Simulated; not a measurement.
# What PBE and r²SCAN cost for Cr2Ag2Se4

The system is a slab of composition Cr2Ag2Se4. A run at the r²SCAN level (8 atoms, 6×6×1 k mesh) finished in 84 s, on 4 threads of an Arm Neoverse N1. Every run below took under five minutes.

Cell: 8 atoms, edges of 3.682, 3.682 and 26.691 Å, angles of 90°, 90° and 120°. Single points with forces, computed with an electronic-structure code. Settings: a 6×6×1 k mesh; spin-polarised. Each one ran with 4 threads of an Arm Neoverse N1.

| Method | Basis | Gap (eV) | Largest force (eV/Å) | Net moment (μB) | Wall time |
| --- | --- | --- | --- | --- | --- |
| PBE | PAW, 420 eV | none | 1.484 | 5.56 | 40 s |
| r²SCAN | PAW, 500 eV | none | 1.806 | 5.65 | 84 s |

No ratio is drawn from the two times, since the runs differ in settings. The forces show that the atoms are well away from equilibrium.

The r²SCAN run was launched with `dft run input.yaml --threads 4 --pin off --max-ram 65536MiB --backend cpu --events-out ev --progress --plain --runs-dir out`.

Each time is the wall time of a single run on a host that no other job shared. The times of the program are those of a development build of December 2026. With spin, its times can include a search for a lower state. Some runs may not have reached the lowest state. The results hold for the settings shown, and need not be converged.
